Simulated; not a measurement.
# How long does BHLYP take for BH2Cl2?

BH2Cl2 has 5 atoms, and is taken here as neutral and with spin multiplicity 2. A geometry optimisation at the BHLYP/def2-SVP level (60 basis functions) took 20 s, on 1 thread of an Arm Neoverse V1.

Neighbour distances at the start: B–Cl 1.71 Å, Cl–H 1.33 Å, B–H 1.19 Å. No bond of normal length joins BHCl and HCl, which come within 2.39 Å. Geometry optimisation, computed with an electronic-structure code. Settings: def2-SVP (60 functions); unrestricted. BHLYP took 20 s on 1 thread of an Arm Neoverse V1. Result: energy −946.07583 hartree, dipole 2.56 D.

Neighbour distances at the start: B–Cl 1.73 Å, Cl–H 1.34 Å, B–H 1.22 Å. No bond of normal length joins BHCl and HCl, which come within 2.39 Å. Geometry optimisation, run with an electronic-structure code. Settings: def2-SVP (60 functions); unrestricted. revPBE-D4 took 44 s on 1 thread of an AMD EPYC 7R43 (Zen 3). Result: energy −945.93276 hartree, dipole 2.89 D.

The BHLYP run was launched with `dft run input.yaml --threads 1 --pin off --max-ram 2048MiB --backend cpu --events-out ev --progress --plain --runs-dir out`.

Times are wall-clock times, each measured once on a host shared with other jobs, which makes it rough. The times of the program are those of a development build of December 2026. Unless noted, its times include a search for a lower state from other starts. The results hold for the settings shown, and need not be converged.
